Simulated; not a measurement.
# How long does r²SCAN take for SnGeSiH6?

SnGeSiH6 (SMILES [GeH3][SiH2][SnH]) has 9 atoms, and is taken here as neutral and with spin multiplicity 1. A run at the r²SCAN-D4/def2-SVP level (106 basis functions) finished in 2.2 s, on 2 threads of an AMD EPYC 7R43 (Zen 3). Every run below took under ten seconds.

Neighbour distances include: Sn–Si 2.59 Å, Ge–Si 2.37 Å, Sn–H 1.80 Å, Ge–H 1.50 to 1.51 Å. Single points, run with an electronic-structure code. Hardware for each run: 2 threads of an AMD EPYC 7R43 (Zen 3).
- r²SCAN-D4 (def2-SVP, 106 functions; no search from other starts; core potential): 2.2 s; energy −2584.05629 hartree, HOMO–LUMO gap 1.99 eV
- HF (STO-3G, 60 functions): 0.79 s; energy −8304.13133 hartree

No ratio is drawn from the two times, since the runs differ in settings.

The r²SCAN-D4/def2-SVP run was launched with `dft run input.yaml --threads 2 --pin off --max-ram 4350MiB --events-out events.jsonl --progress --plain --runs-dir runs`.

Each time is the wall time of a single run on a shared host, where other jobs can slow it. The program was a development build of December 2026, and later builds may differ in speed. Unless noted, its times include a search for a lower state from other starts. Results belong to these settings; their convergence is not shown here.
